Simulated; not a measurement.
# Timings for AlGePH: PBE, CCSDT(Q) and more

AlGePH has 4 atoms, and is taken here as neutral and with spin multiplicity 4, which need not be its ground state. A run at the CCSDT(Q)/cc-pVDZ level (68 basis functions) finished in 2.0 min, on 1 thread of an Arm Neoverse V1. Every run below took under five minutes.

Neighbour distances: Ge–P 2.55 Å, Al–Ge 2.51 Å, Al–P 2.30 Å, Al–H 1.58 Å. Single points, run with an electronic-structure code. Settings: cc-pVDZ (68 functions); unrestricted. Each one ran with 1 thread of an Arm Neoverse V1.

| Method | Energy (hartree) | Correlation energy (hartree) | Dipole (D) | Wall time | Notes |
| --- | --- | --- | --- | --- | --- |
| PBE | −2660.66496 | – | – | 16 s |  |
| r²SCAN | −2661.20852 | – | 1.78 | 33 s | also forces |
| HF | −2658.51768 | – | – | 8.5 s |  |
| B3LYP | −2661.35048 | – | – | 14 s |  |
| CAM-B3LYP | −2661.38538 | – | – | 19 s |  |
| HSE06 | −2660.75712 | – | – | 14 s |  |
| B2PLYP | −2660.59607 | – | – | 16 s | 24 frozen orbitals |
| MP2 | −2658.72368 | −0.20599 | – | 11 s | 24 frozen orbitals |
| RPA@PBE | −2658.89128 | −0.41059 | – | 31 s | 24 frozen orbitals |
| CCSD(T) | −2658.77508 | −0.25739 | – | 54 s | 24 frozen orbitals; also forces |
| CCSDT(Q) | −2658.77822 | −0.26054 | – | 2.0 min | 24 frozen orbitals |

No ratio to PBE is drawn for the higher levels, because of different settings or searches for a lower state. CCSDT(Q) lies 3.14 millihartree below CCSD(T).

The CCSDT(Q) run was launched with `dft run in.yaml --threads 1 --pin off --events-out ev --progress --plain --max-ram 2393MiB`.

Times are wall-clock times, each measured once on a host shared with other jobs, which makes it rough. The program was a development build of December 2026, and later builds may differ in speed. Unless noted, its times include a search for a lower state from other starts. The results hold for the settings shown, and need not be converged.
